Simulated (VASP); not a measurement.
# Timings for Na2BeF4: LDA and r²SCAN

The system is a periodic cell of composition Na2BeF4. A run at the r²SCAN level (28 atoms, 5×3×3 k mesh) finished in 5.1 min in VASP, on one NVIDIA H100 GPU and 4 MPI ranks on an AMD EPYC 7R13 (Zen 3).

Cell: 28 atoms, space group P2_1/c, edges of 5.505, 7.914 and 8.731 Å, angles of 90°, 118.4° and 90°, 11.95 Å³ per atom. Single points with forces, stress and field gradients, computed with VASP 6.6.1. Settings: a 5×3×3 k mesh; no spin polarisation.
- LDA (plane waves to 520 eV with PAW (Be, F, Na_pv)): 15 min with 1 MPI rank on an Intel Xeon Platinum 8488C (Sapphire Rapids); gap 6.71 eV, pressure −2.8 GPa, largest force 0.233 eV/Å
- r²SCAN (plane waves to 580 eV with PAW (Be, F, Na_pv)): 5.1 min on one NVIDIA H100 GPU and 4 MPI ranks on an AMD EPYC 7R13 (Zen 3); gap 7.88 eV, pressure −0.1 GPa, largest force 0.080 eV/Å

No ratio is drawn from the two times, since the runs differ in hardware and settings. The time of r²SCAN includes a first step with PBE, which took 2.1 min. A busy host probably lengthened the runs of LDA and r²SCAN.

Each step of the r²SCAN run was launched with `mpirun -np 4 vasp_std > vasp.out`.

Each time is the wall time of a single run on a host shared with other jobs, which makes it rough. Other jobs may have used the GPU too. Gaps are read on the k mesh, which can miss the band edges. Results belong to these settings; their convergence is not shown here.
